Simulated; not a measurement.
# C3H9N6Ti at 4 levels of theory: results, times and hardware

C3H9N6Ti has 19 atoms, and is taken here with a charge of +1 and with spin multiplicity 1. A run at the PBE0-D4/def2-TZVP level (378 basis functions) finished in 12 s, on 4 threads of an Arm Neoverse V2. Every run below took under a minute.

Neighbour distances include: Ti–N 2.08 to 2.15 Å, Ti–C 2.48 to 2.54 Å, C–N 1.32 to 1.33 Å, N–H 1.01 to 1.02 Å. Single points, computed with an electronic-structure code. Settings: def2-TZVP (378 functions); no search from other starts. Each one ran with 4 threads of an Arm Neoverse V2.
- PBE-D4 (started from an earlier run): 6.5 s; energy −1297.08912 hartree, HOMO–LUMO gap 1.78 eV
- PBE0-D4: 12 s; energy −1297.09492 hartree, HOMO–LUMO gap 3.88 eV
- r²SCANh-D4 (started from an earlier run): 16 s; energy −1297.50166 hartree, HOMO–LUMO gap 2.82 eV

No ratio to PBE-D4 is drawn for PBE0-D4 or r²SCANh-D4, because of different settings or a start from an earlier run.

The starting geometry is the same as above. Geometry optimisation, run with an electronic-structure code. Settings: def2-SVP (202 functions); no search from other starts. r²SCAN-D4 took 44 s on 4 threads of an Arm Neoverse V2. Result: energy −1296.94953 hartree, HOMO–LUMO gap 2.74 eV.

The PBE0-D4/def2-TZVP run was launched with `dft run in.yaml --threads 4 --pin off --events-out ev --progress --plain --max-ram 6963MiB`.

Times are wall-clock times, each measured once on a shared host, where other jobs can slow it. The times of the program are those of a development build of December 2026. The results hold for the settings shown, and need not be converged.
